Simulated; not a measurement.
How long does CCSD(T) take for GaH2SO?

GaH2SO (SMILES S[OH+][Ga]) has 5 atoms, and is taken here with a charge of +1 and with spin multiplicity 1. A run at the CCSD(T)/def2-TZVPP level (149 basis functions) needed 25 s, on 1 thread of an Intel Xeon Platinum 8375C (Ice Lake).

Neighbour distances: Ga–O 2.22 Å, S–O 1.70 Å, S–H 1.36 Å, O–H 0.97 Å. Single points, run with an electronic-structure code. Each run used 1 thread of an Intel Xeon Platinum 8375C (Ice Lake).

Method   Basis                       Energy (hartree)  Correlation energy (hartree)  HOMO–LUMO gap (eV)  Wall time  Notes
PBE0     def2-TZVPD (158 functions)  −2398.78764       –                             6.17                5.4 s      also forces
CCSD(T)  def2-TZVPP (149 functions)  −2397.26929       −0.64996                      –                   25 s       15 frozen orbitals

No ratio is drawn from the two times, since the runs differ in settings.

Another geometry was used too. Neighbour distances: Ga–O 2.31 Å, S–O 1.72 Å, S–H 1.35 Å, O–H 0.97 Å. Single point, run with an electronic-structure code. Settings: def2-SVP (74 functions); no search from other starts. r²SCAN-D4 took 1.4 s on 1 thread of an Intel Xeon Platinum 8375C (Ice Lake). Result: energy −2398.70046 hartree, HOMO–LUMO gap 4.60 eV.

The CCSD(T)/def2-TZVPP run was launched with:
    dft run input.yaml --threads 1 --pin off --max-ram 2610MiB --events-out events.jsonl --progress --plain --runs-dir runs

Each time is the wall time of a single run on a host shared with other jobs, which makes it rough. The times of the program are those of a development build of December 2026. Unless noted, its times include a search for a lower state from other starts. Results belong to these settings; their convergence is not shown here.
